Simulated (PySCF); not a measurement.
# The cost of calculations on C6H14BBr

C6H14BBr has 22 atoms, and is taken here as neutral and with spin multiplicity 1. An NMR calculation at the PBE0/pcSseg-1 level (230 basis functions) took 67 s in PySCF, on 1 thread of an Intel Xeon 6975P-C (Granite Rapids). Every run below took under five minutes.

Neighbour distances: C–Br 1.92 Å, C–C 1.33 to 1.51 Å, C–H 1.08 to 1.09 Å, B–H 1.17 Å. No bond of normal length joins C6H9Br, H, BH3 and H, which come within 0.85 Å. NMR calculations, run with PySCF 2.14.0 (with in-house routines). Settings: density fitting. Each one ran with 1 thread of an Intel Xeon 6975P-C (Granite Rapids).

| Method | Basis | Mean C shielding (ppm) | Mean H shielding (ppm) | HOMO–LUMO gap (eV) | Wall time | Notes |
| --- | --- | --- | --- | --- | --- | --- |
| BLYP | def2-SVP (200 functions) | 126.3 | 28.19 | 3.53 | 46 s | continuum solvent, chloroform |
| PBE0 | pcSseg-1 (230 functions) | 121.2 | 28.04 | 5.76 | 67 s | also field gradients |

No cost ratio is given, since the runs differ in settings.

Times are wall-clock times, each measured once on a host shared with other jobs, which makes it rough. Results belong to these settings; their convergence is not shown here.
